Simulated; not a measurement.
# How long does CCSD(T) take for GaHCl2?

GaHCl2 has 4 atoms, and is taken here with a charge of +1 and with spin multiplicity 2. A run at the CCSD(T)/cc-pVDZ level (68 basis functions) finished in 30 s, on 1 thread of an Arm Neoverse V2. Every run below took under five minutes.

Neighbour distances: Ga–Cl 2.13 Å, Ga–H 1.54 Å. Single points, run with an electronic-structure code. Settings: cc-pVDZ (68 functions); unrestricted. Hardware for each run: 1 thread of an Arm Neoverse V2.

| Method | Energy (hartree) | Correlation energy (hartree) | Wall time | Notes |
| --- | --- | --- | --- | --- |
| PBE | −2844.85942 | – | 17 s |  |
| SVWN5 | −2839.53420 | – | 11 s |  |
| r²SCAN | −2845.45124 | – | 45 s |  |
| HF | −2842.52023 | – | 9.9 s |  |
| B3LYP | −2845.59821 | – | 32 s |  |
| HSE06 | −2844.94712 | – | 34 s |  |
| PBE0 | −2844.96187 | – | 20 s |  |
| B2PLYP | −2844.81341 | – | 76 s | 19 frozen orbitals |
| MP2 | −2842.83798 | −0.31775 | 13 s | 19 frozen orbitals |
| RPA@PBE | −2843.07555 | −0.62481 | 26 s | 19 frozen orbitals |
| CCSD(T) | −2842.88807 | −0.36784 | 30 s | 19 frozen orbitals |

No ratio to PBE is drawn for the higher levels, because of different settings or searches for a lower state. MP2 gives 86 % of the correlation energy of CCSD(T).

The CCSD(T) run was launched with `dft run job.yaml --threads 1 --pin off --max-ram 2610MiB --events-out events.jsonl --progress --plain --runs-dir runs`.

Times are wall-clock times, each measured once on a host shared with other jobs, which makes it rough. The program was a development build of December 2026, and later builds may differ in speed. Unless noted, its times include a search for a lower state from other starts. The results hold for the settings shown, and need not be converged.
